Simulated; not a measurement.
# What r²SCAN and PBE0 cost for C4H2BrNO

C4H2BrNO (SMILES N#CC=C(Br)C=O) has 9 atoms, and is taken here as neutral and with spin multiplicity 3, which need not be its ground state. A run at the PBE0/def2-SVPD level (180 basis functions) took 17 s, on 2 threads of an Intel Xeon at 2.7 GHz. Every run below took under a minute.

Neighbour distances include: C–Br 1.87 Å, C–O 1.21 Å, C–N 1.17 Å, C–C 1.36 to 1.50 Å. Single point, computed with an electronic-structure code. Settings: def2-SVPD (180 functions); unrestricted. PBE0 took 17 s on 2 threads of an Intel Xeon at 2.7 GHz. Result: energy −2856.48020 hartree.

Another geometry was used too. Neighbour distances include: C–Br 1.89 Å, C–O 1.20 Å, C–N 1.15 Å, C–C 1.35 to 1.48 Å. Single point, computed with an electronic-structure code. Settings: def2-SVP (126 functions); unrestricted; no search from other starts. r²SCAN-D4 took 5.1 s on 2 threads of an Intel Xeon at 2.7 GHz. Result: energy −2856.92290 hartree.

The PBE0/def2-SVPD run was launched with `dft run input.yaml --threads 2 --pin off --max-ram 4350MiB --events-out events.jsonl --progress --plain --runs-dir runs`.

Each time is the wall time of a single run on a shared host, where other jobs can slow it. The program was a development build of December 2026, and later builds may differ in speed. Unless noted, its times include a search for a lower state from other starts. Results belong to these settings; their convergence is not shown here.
